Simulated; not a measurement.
# What PBE and PBE0 cost for VOCl3

VOCl3 has 5 atoms, and is taken here with a charge of −1 and with spin multiplicity 2. A run at the PBE0-D4/def2-TZVPD level (226 basis functions) needed 43 s, on 4 threads of an Arm Neoverse V2, building on an earlier run.

Neighbour distances: V–Cl 2.13 Å, V–O 1.53 Å. Single points, computed with an electronic-structure code. Settings: def2-TZVPD (226 functions); unrestricted; no search from other starts; started from an earlier run. Each one ran with 4 threads of an Arm Neoverse V2.

| Method | Energy (hartree) | Wall time |
| --- | --- | --- |
| PBE-D4 | −2399.38402 | 23 s |
| r²SCAN-D4 | −2400.08522 | 33 s |
| PBE0-D4 | −2399.47522 | 43 s |

No ratio to PBE-D4 is drawn for r²SCAN-D4 or PBE0-D4, because of a start from an earlier run. The highest filled level lies above zero in at least one run, where the extra charge is then held only by the finite basis.

The PBE0-D4 run was launched with `dft run in.yaml --threads 4 --pin off --events-out ev --progress --plain --max-ram 3916MiB`.

Each time is the wall time of a single run on a shared host, where other jobs can slow it. The program was a development build of December 2026, and later builds may differ in speed. Results belong to these settings; their convergence is not shown here.
